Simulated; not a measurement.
Timings for C6H7Cl: HF and r²SCAN

C6H7Cl (SMILES C=CC(C=C)=CCl) has 14 atoms, and is taken here as neutral and with spin multiplicity 1. A run at the r²SCAN-D4/def2-SVP level (137 basis functions) finished in 6.0 s, on 2 threads of an Intel Xeon at 2.5 GHz (Skylake/Cascade Lake).

Neighbour distances: C–Cl 1.72 Å, C–C 1.33 to 1.46 Å, C–H 1.08 Å. Single points, computed with an electronic-structure code. Each one ran with 2 threads of an Intel Xeon at 2.5 GHz (Skylake/Cascade Lake).

Method     Basis                     Energy (hartree)  HOMO–LUMO gap (eV)  Wall time  Notes
r²SCAN-D4  def2-SVP (137 functions)  −692.49583        3.72                6.0 s      no search from other starts
HF         STO-3G (46 functions)     −682.95674        –                   0.92 s

No ratio is drawn from the two times, since the runs differ in settings.

The r²SCAN-D4/def2-SVP run was launched with:
    dft run input.yaml --threads 2 --pin off --max-ram 5220MiB --events-out events.jsonl --progress --plain --runs-dir runs

Times are wall-clock times, each measured once on a host shared with other jobs, which makes it rough. The times of the program are those of a development build of December 2026. Unless noted, its times include a search for a lower state from other starts. Results belong to these settings; their convergence is not shown here.
